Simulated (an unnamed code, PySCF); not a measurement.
# How long does CCSD(T) take for C3H14BNSi?

C3H14BNSi (SMILES [BH3-][NH+](C)[SiH](C)C) has 20 atoms, and is taken here as neutral and with spin multiplicity 1. A run at the CCSD(T)/def2-SVP level (158 basis functions) finished in 39 s in the unnamed code, on 4 threads of an Arm Neoverse V1.

Neighbour distances include: Si–N 1.84 Å, Si–C 1.87 Å, C–N 1.48 Å, B–N 1.65 Å. Single points, computed with the unnamed code. Each run used 4 threads of an Arm Neoverse V1.

| Method | Basis | Energy (hartree) | Correlation energy (hartree) | Wall time | Notes |
| --- | --- | --- | --- | --- | --- |
| MP2 | def2-TZVPP (393 functions) | −490.95917 | −1.01874 | 11 s | 10 frozen orbitals |
| CCSD(T) | def2-SVP (158 functions) | −490.55767 | −0.94409 | 39 s | 10 frozen orbitals |

No cost ratio is given, since the runs differ in settings.

Another geometry was used too. Neighbour distances include: Si–N 1.80 Å, Si–C 1.89 Å, C–N 1.46 Å, B–N 1.67 Å. NMR calculation with field gradients, run with PySCF 2.14.0 (with in-house routines). Settings: pcSseg-1 (179 functions); density fitting; PBE0. Result: mean C shielding 176.7 ppm, mean H shielding 30.12 ppm, HOMO–LUMO gap 8.35 eV.

Another geometry was used too. Neighbour distances include: Si–N 1.80 Å, Si–C 1.89 to 1.91 Å, C–N 1.46 Å, B–N 1.66 Å. Single point, computed with the unnamed code. Settings: def2-SVP (158 functions); no search from other starts. r²SCAN-D4 took 2.3 s on 4 threads of an Arm Neoverse V1. Result: energy −491.47471 hartree.

The CCSD(T)/def2-SVP run was launched with `dft run input.yaml --threads 4 --pin off --max-ram 7830MiB --events-out events.jsonl --progress --plain --runs-dir runs`.

Times are wall-clock times, each measured once on a shared host, where other jobs can slow it. The unnamed code was a development build of December 2026, and later builds may differ in speed. Unless noted, its times include a search for a lower state from other starts. The results hold for the settings shown, and need not be converged.
